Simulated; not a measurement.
# How long does CAM-B3LYP take for GaSiN2H5O?

GaSiN2H5O has 10 atoms, and is taken here with a charge of −1 and with spin multiplicity 2. A run at the CAM-B3LYP-D4/def2-SVPD level (165 basis functions) took 22 s, on 4 threads of an Arm Neoverse V2. Every run below took under a minute.

Neighbour distances include: Ga–Si 2.51 Å, Ga–O 1.84 Å, Ga–N 1.80 to 1.84 Å, Si–O 1.66 Å. Single point with forces, run with an electronic-structure code. Settings: 6-31G* (102 functions); unrestricted; no search from other starts. PBEsol took 1.3 s on 4 threads of an Arm Neoverse V2. Result: energy −2398.54949 hartree.

Another geometry was used too. Neighbour distances include: Ga–Si 2.58 Å, Ga–O 1.76 Å, Ga–N 1.81 to 1.86 Å, Si–O 1.70 Å. The geometry need not be a minimum. Single point, run with an electronic-structure code. Settings: def2-SVPD (165 functions); unrestricted. CAM-B3LYP-D4 took 22 s on 4 threads of an Arm Neoverse V2. Result: energy −2401.74220 hartree.

The CAM-B3LYP-D4/def2-SVPD run was launched with `dft run in.yaml --threads 4 --pin off --events-out ev --progress --plain --max-ram 10444MiB`.

Each time is the wall time of a single run on a shared host, where other jobs can slow it. The program was a development build of December 2026, and later builds may differ in speed. Unless noted, its times include a search for a lower state from other starts. The results hold for the settings shown, and need not be converged.
